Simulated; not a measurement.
# How long does CCSD(T) take for ZnBSiNH4?

ZnBSiNH4 (SMILES [BH]1N[SiH2][Zn]1) has 8 atoms, and is taken here as neutral and with spin multiplicity 1. A run at the CCSD(T)/def2-TZVPP level (224 basis functions) needed 66 s, on 4 threads of an Arm Neoverse V2. Every run below took under five minutes.

Neighbour distances include: Zn–Si 2.43 Å, Zn–B 2.12 Å, Si–N 1.82 Å, B–N 1.39 Å. Single points, computed with an electronic-structure code. Hardware for each run: 4 threads of an Arm Neoverse V2.

| Method | Basis | Energy (hartree) | Correlation energy (hartree) | HOMO–LUMO gap (eV) | Dipole (D) | Wall time | Notes |
| --- | --- | --- | --- | --- | --- | --- | --- |
| LDA | def2-TZVPP (224 functions) | −2146.12862 | – | 2.14 | – | 1.1 s |  |
| revPBE-D4 | def2-TZVPP (224 functions) | −2150.74035 | – | 2.18 | – | 1.7 s |  |
| B97M-V | def2-TZVPP (224 functions) | −2150.49468 | – | 2.31 | – | 7.0 s |  |
| r²SCAN-D4 | def2-TZVPP (224 functions) | −2150.83422 | – | 2.52 | 0.71 | 4.0 s | also forces |
| HSE06-D4 | def2-TZVPP (224 functions) | −2150.44211 | – | 3.03 | – | 2.7 s |  |
| PBE0-D4 | def2-TZVPP (224 functions) | −2150.45529 | – | 3.78 | – | 2.4 s |  |
| r²SCANh-D4 | def2-TZVPP (224 functions) | −2150.81218 | – | 3.13 | – | 4.4 s |  |
| B2PLYP | def2-TZVPP (224 functions) | −2150.44977 | – | – | – | 4.2 s | 16 frozen orbitals |
| MP2 | def2-QZVPP (404 functions) | −2149.26909 | −1.00250 | – | – | 16 s | 16 frozen orbitals |
| RPA@PBE | def2-TZVPP (224 functions) | −2149.52204 | −1.38508 | – | – | 3.9 s | 16 frozen orbitals |
| CCSD(T) | def2-TZVPP (224 functions) | −2149.17116 | −0.95811 | – | – | 66 s | 16 frozen orbitals |

At the same numerical settings on the same kind of machine, B2PLYP/def2-TZVPP took about 4.0 times as long as LDA/def2-TZVPP, RPA@PBE/def2-TZVPP about 3.7 times and CCSD(T)/def2-TZVPP about 62 times. No ratio to LDA/def2-TZVPP is drawn for r²SCAN-D4/def2-TZVPP or MP2/def2-QZVPP, since the runs differ in settings.

The CCSD(T)/def2-TZVPP run was launched with `dft run in.yaml --threads 4 --pin off --events-out ev --progress --plain --max-ram 10444MiB`.

Times are wall-clock times, each measured once on a shared host, where other jobs can slow it. The program was a development build of December 2026, and later builds may differ in speed. Unless noted, its times include a search for a lower state from other starts. The results hold for the settings shown, and need not be converged.
